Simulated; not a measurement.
# How long does HSE06 take for GaAl15As16?

The system is a periodic cell of composition GaAl15As16. A run at the HSE06 level (96 atoms, 1×1×1 k mesh) took 76 s, on one NVIDIA GB300 GPU and 8 threads of an Arm Neoverse V2.

Cell: 96 atoms, space group P1, edges of 11.994, 13.871 and 13.167 Å, angles of 90°, 22.82 Å³ per atom. Single point with forces, populations and analysis of states, run with an electronic-structure code. Settings: plane waves to 420 eV with PAW; a 1×1×1 k mesh; no spin polarisation. HSE06 took 76 s on one NVIDIA GB300 GPU and 8 threads of an Arm Neoverse V2. Result: gap 2.37 eV, largest force 0.090 eV/Å.

Starting cell: 96 atoms, space group P1, edges of 12.010, 13.867 and 13.157 Å, angles of 90°, 22.82 Å³ per atom. Relaxation of the atoms and part of the cell, computed with an electronic-structure code. Further output: populations. Settings: plane waves to 420 eV with PAW; a 1×1×1 shifted k mesh; no spin polarisation; symmetry off. PBEsol took 11 s on one NVIDIA GB300 GPU and 8 threads of an Arm Neoverse V2. Result: relaxed volume 22.82 Å³/atom, gap 1.75 eV.

The HSE06 run was launched with `dft run in.yaml --threads 8 --pin off --max-ram 118750MiB --runs-dir r --events-out ev --progress --plain --backend cuda --devices 0,`.

Times are wall-clock times, each measured once on a shared host, where other jobs can slow it. Other jobs may have used the GPU too. The times of the program are those of a development build of December 2026. Gaps are read on the k mesh, which can miss the band edges. The results hold for the settings shown, and need not be converged.
